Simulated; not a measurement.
# Cd7ZnTe8 at 2 levels of theory: results, times and hardware

The system is a periodic cell of composition Cd7ZnTe8. A run at the HSE06 level (64 atoms, 1×1×1 shifted k mesh) finished in 1.9 min, on one NVIDIA H100 GPU and 4 threads of an AMD EPYC 7R13 (Zen 3). Every run below took under five minutes.

Cell: 64 atoms, space group Cm, edges of 12.870 Å, angles of 90°, 33.31 Å³ per atom. Single point with forces, populations and analysis of states, computed with an electronic-structure code. Settings: plane waves to 420 eV with PAW; a 1×1×1 shifted k mesh; no spin polarisation; symmetry off. HSE06 took 1.9 min on one NVIDIA H100 GPU and 4 threads of an AMD EPYC 7R13 (Zen 3). Result: gap 2.62 eV, largest force 0.052 eV/Å.

Starting cell: 64 atoms, space group P1, edges of 12.877 Å, angles of 90°, 33.36 Å³ per atom. Relaxation of the atoms and part of the cell, run with an electronic-structure code. Further output: populations and fields on a grid. Settings: plane waves to 420 eV with PAW; a 1×1×1 shifted k mesh; no spin polarisation; symmetry off. PBEsol took 12 s on one NVIDIA H100 GPU and 4 threads of an AMD EPYC 7R13 (Zen 3). Result: relaxed volume 33.31 Å³/atom, gap 1.69 eV.

The HSE06 run was launched with `dft run in.yaml --threads 4 --pin off --max-ram 42750MiB --runs-dir r --events-out ev --progress --plain --backend cuda --devices 0, --max-vram 37GiB`.

Times are wall-clock times, each measured once on a shared host, where other jobs can slow it. Other jobs may have used the GPU too. The times of the program are those of a development build of December 2026. Gaps are read on the k mesh, which can miss the band edges. Results belong to these settings; their convergence is not shown here.
